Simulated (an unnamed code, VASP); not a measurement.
# How long does HSE06 take for Zn2Ge?

The system is a crystal of composition Zn2Ge. A run at the HSE06 level (3 atoms, 6×6×6 k mesh) finished in 41 s in the unnamed code, on 2 threads of an Arm Neoverse V1.

Cell: 3 atoms, space group Fm-3m, edges of 4.215 Å, angles of 60°, 17.66 Å³ per atom. Single points with forces and stress, computed with the unnamed code. Settings: no spin polarisation. Each run used 2 threads of an Arm Neoverse V1.

| Method | Basis | k mesh | Gap (eV) | Pressure (GPa) | Wall time | Notes |
| --- | --- | --- | --- | --- | --- | --- |
| PBE | PAW, 420 eV | 8×8×8 | none | 3.2 | 2.5 s | also bands on a path and fields on a grid |
| r²SCAN | PAW, 500 eV | 8×8×8 | none | −0.1 | 4.6 s | also bands on a path |
| HSE06 | PAW, 420 eV | 6×6×6 | none | 2.1 | 41 s |  |

No ratio to PBE is drawn for r²SCAN or HSE06, since the runs differ in settings.

The cell is the same as above. Single points, run with VASP 6.6.1. Settings: no spin polarisation.

| Method | Basis | k mesh | Gap (eV) | Pressure (GPa) | Notes |
| --- | --- | --- | --- | --- | --- |
| PBE | PAW (Ge_d, Zn), 520 eV | 6×6×6 | none | 3.6 |  |
| r²SCAN | PAW (Ge_d, Zn), 520 eV | 6×6×6 | none | 0.1 |  |
| HSE06 | PAW (Ge_d, Zn), 410 eV | 4×4×4 | none | 1.1 | also fields on a grid |

Starting cell: 3 atoms, space group Fm-3m, edges of 4.290 Å, angles of 60°, 18.61 Å³ per atom. Relaxation of cell and atoms, computed with the unnamed code. Settings: plane waves to 500 eV with PAW; a 6×6×6 k mesh; no spin polarisation. r²SCAN took 11 s on 2 threads of an Arm Neoverse V1. Result: relaxed volume 17.66 Å³/atom, no gap.

The HSE06 (unnamed code) run was launched with `dft run input.yaml --threads 2 --pin off --max-ram 2211MiB --backend cpu --events-out ev --progress --plain --runs-dir out`.

Times are wall-clock times, each measured once on a host shared with other jobs, which makes it rough. The times of the unnamed code are those of a development build of December 2026. The 4×4×4 mesh is coarse, and a denser one would cost more. Results belong to these settings; their convergence is not shown here.
